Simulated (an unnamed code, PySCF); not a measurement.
# How long does PBE0 take for C5H7ClN2?

C5H7ClN2 (SMILES CCn1cc(Cl)cn1) has 15 atoms, and is taken here as neutral and with spin multiplicity 1. An NMR calculation at the PBE0/pcSseg-1 level (178 basis functions) took 19 s in PySCF, on 1 thread of an Arm Neoverse V2.

Neighbour distances include: C–Cl 1.71 Å, N–N 1.33 Å, C–N 1.32 to 1.44 Å, C–C 1.38 to 1.53 Å. Single points, run with the unnamed code. Each one ran with 4 threads of an Arm Neoverse V2.
- r²SCAN-D4 (def2-SVP, 151 functions; no search from other starts): energy −763.85664 hartree
- HF (STO-3G, 51 functions): energy −753.13513 hartree

Neighbour distances include: C–Cl 1.71 Å, N–N 1.33 Å, C–N 1.32 to 1.44 Å, C–C 1.38 to 1.53 Å. NMR calculation with field gradients, run with PySCF 2.14.0 (with in-house routines). Settings: pcSseg-1 (178 functions); density fitting. PBE0 took 19 s on 1 thread of an Arm Neoverse V2. Result: mean C shielding 93.8 ppm, mean H shielding 27.84 ppm, HOMO–LUMO gap 7.09 eV.

The r²SCAN-D4/def2-SVP run was launched with `dft run input.yaml --threads 4 --pin off --max-ram 7830MiB --events-out events.jsonl --progress --plain --runs-dir runs`.

Times are wall-clock times, each measured once on a host shared with other jobs, which makes it rough. The unnamed code was a development build of December 2026. Results belong to these settings; their convergence is not shown here.
